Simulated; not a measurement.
# Timings for C9H24GeSi: PBE, PBE0 and more

C9H24GeSi has 35 atoms, and is taken here as neutral and with spin multiplicity 3, which need not be its ground state. A run at the PBE0-D4/def2-SVP level (296 basis functions) took 96 s, on 4 threads of an Arm Neoverse V1. Every run below took under five minutes.

Neighbour distances include: Ge–Si 2.40 Å, Ge–C 1.99 Å, Si–C 1.90 Å, C–C 1.53 Å. Single points, run with an electronic-structure code. Settings: def2-SVP (296 functions); unrestricted; no search from other starts. Each run used 4 threads of an Arm Neoverse V1.
- PBE-D4 (started from an earlier run): 60 s; energy −2722.18042 hartree
- r²SCAN-D4 (started from an earlier run): 2.1 min; energy −2722.88041 hartree
- PBE0-D4: 96 s; energy −2722.33702 hartree

No ratio to PBE-D4 is drawn for r²SCAN-D4 or PBE0-D4, because of different settings or a start from an earlier run.

The PBE0-D4 run was launched with `dft run in.yaml --threads 4 --pin off --events-out ev --progress --plain --max-ram 6963MiB`.

Each time is the wall time of a single run on a host shared with other jobs, which makes it rough. The program was a development build of December 2026, and later builds may differ in speed. The results hold for the settings shown, and need not be converged.
